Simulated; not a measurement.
# The cost of calculations on C4H3BrN2O

C4H3BrN2O (SMILES O=Cc1[nH]cnc1Br) has 11 atoms, and is taken here as neutral and with spin multiplicity 1. A run at the CCSD(T)/def2-SVP level (145 basis functions) took 77 s, on 2 threads of an Arm Neoverse V2. Every run below took under five minutes.

Neighbour distances include: C–Br 1.88 Å, C–O 1.23 Å, C–N 1.34 to 1.39 Å, C–C 1.41 to 1.45 Å. Single points, run with an electronic-structure code. Each run used 2 threads of an Arm Neoverse V2.
- MP2 (def2-TZVPP, 307 functions; 16 frozen orbitals): 17 s; energy −2911.03165 hartree, correlation energy −1.52940 hartree
- CCSD(T) (def2-SVP, 145 functions; 16 frozen orbitals): 77 s; energy −2910.12136 hartree, correlation energy −1.32178 hartree

No ratio is drawn from the two times, since the runs differ in settings.

Another geometry was used too. Neighbour distances include: C–Br 1.86 Å, C–O 1.21 Å, C–N 1.31 to 1.38 Å, C–C 1.39 to 1.44 Å. Single point, computed with an electronic-structure code. Settings: def2-SVP (145 functions); no search from other starts. r²SCAN-D4 took 3.3 s on 2 threads of an Arm Neoverse V2. Result: energy −2912.35724 hartree, HOMO–LUMO gap 3.72 eV.

The CCSD(T)/def2-SVP run was launched with `dft run input.yaml --threads 2 --pin off --max-ram 5220MiB --events-out events.jsonl --progress --plain --runs-dir runs`.

Each time is the wall time of a single run on a shared host, where other jobs can slow it. The program was a development build of December 2026, and later builds may differ in speed. Unless noted, its times include a search for a lower state from other starts. The results hold for the settings shown, and need not be converged.
